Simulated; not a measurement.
# The cost of calculations on CH4FSi2

CH4FSi2 has 8 atoms, and is taken here with a charge of +1 and with spin multiplicity 1. A run at the CCSD(T)/def2-TZVPP level (202 basis functions) took 66 s, on 2 threads of an Arm Neoverse V1. Every run below took under five minutes.

Neighbour distances include: Si–Si 2.24 Å, Si–F 1.56 Å, Si–C 1.72 Å, Si–H 1.47 Å. Single points, run with an electronic-structure code. Settings: def2-TZVPP (202 functions). Hardware for each run: 2 threads of an Arm Neoverse V1.
- PBE-D4: 2.3 s; energy −718.66281 hartree
- r²SCAN-D4: 4.8 s; energy −718.98444 hartree
- B3LYP-D4: 3.1 s; energy −719.15623 hartree
- PBE0-D4: 3.4 s; energy −718.71342 hartree, HOMO–LUMO gap 3.04 eV
- ωB97M-V: 9.5 s; energy −719.00586 hartree
- CCSD(T) (12 frozen orbitals): 66 s; energy −717.97045 hartree, correlation energy −0.69121 hartree

On like hardware and at like settings, r²SCAN-D4 took about 2.1 times as long as PBE-D4, ωB97M-V about 4.1 times and CCSD(T) about 29 times.

The CCSD(T) run was launched with `dft run in.yaml --threads 2 --pin off --events-out ev --progress --plain --max-ram 4352MiB`.

Times are wall-clock times, each measured once on a host shared with other jobs, which makes it rough. The program was a development build of December 2026, and later builds may differ in speed. Unless noted, its times include a search for a lower state from other starts. Results belong to these settings; their convergence is not shown here.
